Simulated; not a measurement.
# CH2BSSi at 2 levels of theory: results, times and hardware

CH2BSSi (SMILES [SiH]#CB=[SH+]) has 6 atoms, and is taken here with a charge of +1 and with spin multiplicity 1. A run at the r²SCAN-D4/def2-SVP level (74 basis functions) needed 1.6 s, on 1 thread of an Arm Neoverse V2.

Neighbour distances include: B–S 1.71 Å, Si–C 1.72 Å, B–C 1.39 Å, S–H 1.34 Å. Single points, run with an electronic-structure code. Hardware for each run: 1 thread of an Arm Neoverse V2.

| Method | Basis | Energy (hartree) | Wall time | Notes |
| --- | --- | --- | --- | --- |
| r²SCAN-D4 | def2-SVP (74 functions) | −751.09772 | 1.6 s | no search from other starts |
| HF | STO-3G (30 functions) | −741.37710 | 0.12 s |  |

No ratio is drawn from the two times, since the runs differ in settings.

The r²SCAN-D4/def2-SVP run was launched with `dft run input.yaml --threads 1 --pin off --max-ram 2610MiB --events-out events.jsonl --progress --plain --runs-dir runs`.

Each time is the wall time of a single run on a shared host, where other jobs can slow it. The times of the program are those of a development build of December 2026. Unless noted, its times include a search for a lower state from other starts. The results hold for the settings shown, and need not be converged.
